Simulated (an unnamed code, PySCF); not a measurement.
# What CCSD(T) cost for C6H9Cl2

C6H9Cl2 (SMILES C[CH+]C=CCC(Cl)Cl) has 17 atoms, and is taken here with a charge of +1 and with spin multiplicity 1. A run at the CCSD(T)/def2-SVP level (165 basis functions) took 61 s in the unnamed code, on 4 threads of an Arm Neoverse V2.

Neighbour distances: C–Cl 1.78 to 1.79 Å, C–C 1.39 to 1.54 Å, C–H 1.09 to 1.11 Å. Single points, run with the unnamed code. Each one ran with 4 threads of an Arm Neoverse V2.
- MP2 (def2-TZVPP, 396 functions; 16 frozen orbitals): 14 s; energy −1152.60949 hartree, correlation energy −1.34029 hartree
- CCSD(T) (def2-SVP, 165 functions; 16 frozen orbitals): 61 s; energy −1151.88168 hartree, correlation energy −1.18727 hartree

No cost ratio is given, since the runs differ in settings.

Another geometry was used too. Neighbour distances: C–Cl 1.75 to 1.84 Å, C–C 1.37 to 1.53 Å, C–H 1.08 to 1.09 Å. NMR calculation, computed with PySCF 2.14.0 (with in-house routines). Settings: pcSseg-1 (195 functions); density fitting; revPBE. Result: mean C shielding 66.0 ppm, mean H shielding 26.23 ppm, HOMO–LUMO gap 2.63 eV.

Neighbour distances: C–Cl 1.75 to 1.84 Å, C–C 1.37 to 1.53 Å, C–H 1.08 to 1.09 Å. Single point, run with the unnamed code. Settings: def2-SVP (165 functions); no search from other starts. r²SCAN-D4 took 2.5 s on 4 threads of an Arm Neoverse V2. Result: energy −1153.46766 hartree.

The CCSD(T)/def2-SVP run was launched with `dft run input.yaml --threads 4 --pin off --max-ram 7830MiB --events-out events.jsonl --progress --plain --runs-dir runs`.

Each time is the wall time of a single run on a shared host, where other jobs can slow it. The unnamed code was a development build of December 2026, and later builds may differ in speed. Unless noted, its times include a search for a lower state from other starts. Results belong to these settings; their convergence is not shown here.
